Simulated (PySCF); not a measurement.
# Timings for C2H3ErN: PBE and B3LYP

C2H3ErN has 7 atoms, and is taken here with a charge of +3 and with spin multiplicity 1. A run at the B3LYP level (90 basis functions) took 2.9 s in PySCF, on 2 threads of an Arm Neoverse V2, building on an earlier run.

Neighbour distances include: Er–N 2.10 Å, Er–C 3.29 Å, C–N 1.19 Å, C–C 1.40 Å. Single points with forces, run with PySCF 2.14.0. Settings: Er lcecp-1-SVP with ECP57, N def2-SVP, C def2-SVP, H def2-SVP (90 functions); density fitting; 11 f electrons in the core, outside the multiplicity; started from an earlier run. Each one ran with 2 threads of an Arm Neoverse V2.

| Method | Energy (hartree) | HOMO–LUMO gap (eV) | Wall time |
| --- | --- | --- | --- |
| PBE | −169.47340 | 3.64 | 3.5 s |
| B3LYP | −169.64692 | 5.12 | 2.9 s |

No ratio is drawn from the two times, because of a start from an earlier run.

The B3LYP run was launched with `OMP_NUM_THREADS=2 python run.py`.

Each time is the wall time of a single run on a shared host, where other jobs can slow it. The results hold for the settings shown, and need not be converged.
